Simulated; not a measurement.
# Timings for BSiNH4S: PBE, CCSD(T) and more

BSiNH4S (SMILES BN=[SiH]S) has 8 atoms, and is taken here as neutral and with spin multiplicity 1. A run at the CCSD(T)/def2-TZVPP level (202 basis functions) needed 58 s, on 2 threads of an Arm Neoverse V1. Every run below took under a minute.

Neighbour distances include: Si–S 2.10 Å, Si–N 1.57 Å, B–N 1.37 Å, S–H 1.35 Å. Single points, computed with an electronic-structure code. Settings: def2-TZVPP (202 functions). Each one ran with 2 threads of an Arm Neoverse V1.

| Method | Energy (hartree) | Correlation energy (hartree) | HOMO–LUMO gap (eV) | Wall time | Notes |
| --- | --- | --- | --- | --- | --- |
| PBE-D4 | −769.35077 | – | – | 2.2 s |  |
| r²SCAN-D4 | −769.67566 | – | – | 5.0 s |  |
| B3LYP-D4 | −769.83459 | – | – | 3.1 s |  |
| PBE0-D4 | −769.41539 | – | 5.45 | 3.4 s |  |
| ωB97M-V | −769.69653 | – | – | 10 s |  |
| CCSD(T) | −768.67594 | −0.66424 | – | 58 s | 12 frozen orbitals |

On like hardware and at like settings, r²SCAN-D4 took about 2.2 times as long as PBE-D4, ωB97M-V about 4.5 times and CCSD(T) about 26 times.

The CCSD(T) run was launched with `dft run in.yaml --threads 2 --pin off --events-out ev --progress --plain --max-ram 4352MiB`.

Each time is the wall time of a single run on a shared host, where other jobs can slow it. The times of the program are those of a development build of December 2026. Unless noted, its times include a search for a lower state from other starts. The results hold for the settings shown, and need not be converged.
